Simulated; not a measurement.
# C24H14Se6: results and run times by method

C24H14Se6 has 44 atoms, and is taken here with a charge of −1 and with spin multiplicity 2. A run at the PBE0-D4/def2-SVP level (598 basis functions) finished in 13 s, on one NVIDIA H100 GPU and 2 threads of an AMD EPYC 7R13 (Zen 3).

Neighbour distances: C–Se 1.86 to 1.89 Å, C–C 1.37 to 1.44 Å, C–H 1.09 Å. Single points, run with an electronic-structure code. Settings: def2-SVP (598 functions); unrestricted; no search from other starts; density fitting. Hardware for each run: one NVIDIA H100 GPU and 2 threads of an AMD EPYC 7R13 (Zen 3).

| Method | Energy (hartree) | Wall time | Notes |
| --- | --- | --- | --- |
| PBE-D4 | −15326.69296 | 7.5 s | started from an earlier run |
| PBE0-D4 | −15327.18684 | 13 s |  |
| r²SCANh-D4 | −15329.30131 | 14 s | started from an earlier run |

No ratio to PBE-D4 is drawn for PBE0-D4 or r²SCANh-D4, because of different settings or a start from an earlier run.

The PBE0-D4 run was launched with `dft run in.yaml --threads 2 --pin off --events-out ev --progress --plain --max-ram 22528MiB --backend cuda --devices 0, --max-vram 18GiB`.

Each time is the wall time of a single run on a shared host, where other jobs can slow it. Other jobs may have used the GPU too. The times of the program are those of a development build of December 2026. The results hold for the settings shown, and need not be converged.
